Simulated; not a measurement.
# What PBE and HSE06 cost for AlSi17N23

The system is a supercell of composition AlSi17N23. A run at the HSE06 level (41 atoms, 1×1×1 shifted k mesh) needed 30 s, on 8 threads of an Arm Neoverse V1, building on an earlier run. Every run below took under a minute.

Cell: 41 atoms, edges of 7.663, 7.663 and 8.778 Å, angles of 90°, 90° and 120°, 10.89 Å³ per atom. Single points with forces, run with an electronic-structure code. Settings: a 1×1×1 shifted k mesh; no spin polarisation. Each one ran with 8 threads of an Arm Neoverse V1.
- PBE (plane waves to 420 eV with PAW (an earlier set); started from an earlier run): 2.4 s; gap 3.08 eV, largest force 0.013 eV/Å
- r²SCAN (plane waves to 500 eV with PAW (an earlier set)): 6.4 s; gap 3.48 eV, largest force 0.337 eV/Å
- HSE06 (plane waves to 420 eV with PAW (an earlier set); started from an earlier run; also populations and analysis of states): 30 s; gap 4.33 eV, largest force 0.380 eV/Å

No ratio to PBE is drawn for r²SCAN or HSE06, since the runs differ in settings. The gap is 1.25 eV wider with HSE06 than with PBE.

The HSE06 run was launched with `dft run input.yaml --threads 8 --pin off --max-ram 18841MiB --backend cpu --events-out ev --progress --plain --runs-dir out`.

Times are wall-clock times, each measured once on a host shared with other jobs, which makes it rough. The times of the program are those of a development build of December 2026. Gaps lie between the cell's highest filled and lowest empty level on the k mesh. The 1×1×1 mesh is coarse, and a denser one would cost more. The results hold for the settings shown, and need not be converged.
